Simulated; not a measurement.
# What BLYP and CCSD(T) cost for C8H18O

C8H18O (SMILES CCCCC(CC)CO) has 27 atoms, and is taken here as neutral and with spin multiplicity 1. A run at the CCSD(T)/def2-TZVPP level (531 basis functions) needed 2.0 min, on one NVIDIA H100 GPU and 4 threads of an AMD EPYC 7R13 (Zen 3). Every run below took under five minutes.

Neighbour distances: C–O 1.41 Å, C–C 1.52 to 1.53 Å, O–H 0.96 Å, C–H 1.09 to 1.10 Å. Single points, run with an electronic-structure code. Hardware for each run: one NVIDIA H100 GPU and 4 threads of an AMD EPYC 7R13 (Zen 3).

| Method | Basis | Energy (hartree) | Correlation energy (hartree) | HOMO–LUMO gap (eV) | Dipole (D) | Wall time | Notes |
| --- | --- | --- | --- | --- | --- | --- | --- |
| BLYP-D4 | def2-TZVPP (531 functions) | −390.89441 | – | 6.11 | – | 3.8 s |  |
| revPBE-D4 | def2-TZVPP (531 functions) | −391.00245 | – | 6.22 | – | 5.5 s |  |
| B97M-V | def2-TZVPP (531 functions) | −391.05551 | – | 6.89 | – | 8.5 s |  |
| r²SCAN-D4 | def2-TZVPP (531 functions) | −390.83210 | – | 7.23 | 1.60 | 4.9 s | also forces |
| HSE06-D4 | def2-TZVPP (531 functions) | −390.58657 | – | 7.85 | – | 6.0 s |  |
| PBE0-D4 | def2-TZVPP (531 functions) | −390.61188 | – | 8.63 | – | 5.5 s |  |
| r²SCANh-D4 | def2-TZVPP (531 functions) | −390.81920 | – | 8.07 | – | 4.6 s |  |
| PBE-QIDH | def2-TZVPP (531 functions) | −390.54757 | – | – | – | 5.5 s | 9 frozen orbitals |
| MP2 | def2-QZVPP (1053 functions) | −390.20932 | −1.75852 | – | – | 12 s | 9 frozen orbitals |
| RPA@PBE | def2-TZVPP (531 functions) | −391.08619 | −2.73991 | – | – | 5.5 s | 9 frozen orbitals |
| CCSD(T) | def2-TZVPP (531 functions) | −390.24139 | −1.80882 | – | – | 2.0 min | 9 frozen orbitals |

No ratio to BLYP-D4/def2-TZVPP is drawn for the higher levels, because of different settings or a GPU on a shared host.

The CCSD(T)/def2-TZVPP run was launched with `dft run in.yaml --threads 4 --pin off --events-out ev --progress --plain --max-ram 66560MiB --backend cuda --devices 0, --max-vram 37GiB`.

Each time is the wall time of a single run on a host shared with other jobs, which makes it rough. Other jobs may have used the GPU too. The times of the program are those of a development build of December 2026. Unless noted, its times include a search for a lower state from other starts. The results hold for the settings shown, and need not be converged.
